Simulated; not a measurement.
C3H6Al at 2 levels of theory: results, times and hardware

C3H6Al (SMILES [AlH2][C]1CC1) has 10 atoms, and is taken here as neutral and with spin multiplicity 2. A run at the r²SCAN-D4/def2-SVP level (90 basis functions) finished in 2.9 s, on 2 threads of an Arm Neoverse V1. Every run below took under ten seconds.

Neighbour distances: Al–C 1.93 Å, C–C 1.49 Å, Al–H 1.55 Å, C–H 1.08 Å. Single points, run with an electronic-structure code. Settings: unrestricted. Each one ran with 2 threads of an Arm Neoverse V1.

Method     Basis                    Energy (hartree)  Wall time  Notes
r²SCAN-D4  def2-SVP (90 functions)  −359.98074        2.9 s      no search from other starts
HF         STO-3G (30 functions)    −354.62700        0.14 s

No cost ratio is given, since the runs differ in settings.

The r²SCAN-D4/def2-SVP run was launched with:
    dft run input.yaml --threads 2 --pin off --max-ram 4350MiB --events-out events.jsonl --progress --plain --runs-dir runs

Times are wall-clock times, each measured once on a host shared with other jobs, which makes it rough. The program was a development build of December 2026, and later builds may differ in speed. Unless noted, its times include a search for a lower state from other starts. The results hold for the settings shown, and need not be converged.
